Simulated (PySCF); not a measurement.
# The cost of calculations on CH4AsFS

CH4AsFS (SMILES C=S.F[AsH2]) has 8 atoms, and is taken here as neutral and with spin multiplicity 1. An NMR calculation at the PBE0/pcSseg-2 level (234 basis functions) took 37 s in PySCF, on 1 thread of an Arm Neoverse V1. Every run below took under a minute.

Neighbour distances: As–F 1.79 Å, C–S 1.61 Å, As–H 1.53 to 1.54 Å, C–H 1.10 Å. No bond of normal length joins AsH2F and CH2S, which come within 2.28 Å. TDDFT calculation with polarisability, computed with PySCF 2.14.0 (with in-house routines). Settings: def2-SVPD (140 functions); density fitting. CAM-B3LYP (6 singlets and 2 triplets) took 18 s on 1 thread of an Arm Neoverse V1. Result: lowest singlet excitation 2.29 eV, HOMO–LUMO gap 6.67 eV.

The geometry is the same as above. NMR calculation with field gradients and a triplet excitation, run with PySCF 2.14.0 (with in-house routines). Settings: pcSseg-2 (234 functions); density fitting. PBE0 took 37 s on 1 thread of an Arm Neoverse V1. Result: mean C shielding −90.8 ppm, mean H shielding 21.66 ppm, HOMO–LUMO gap 4.15 eV.

Each time is the wall time of a single run on a host shared with other jobs, which makes it rough. Results belong to these settings; their convergence is not shown here.
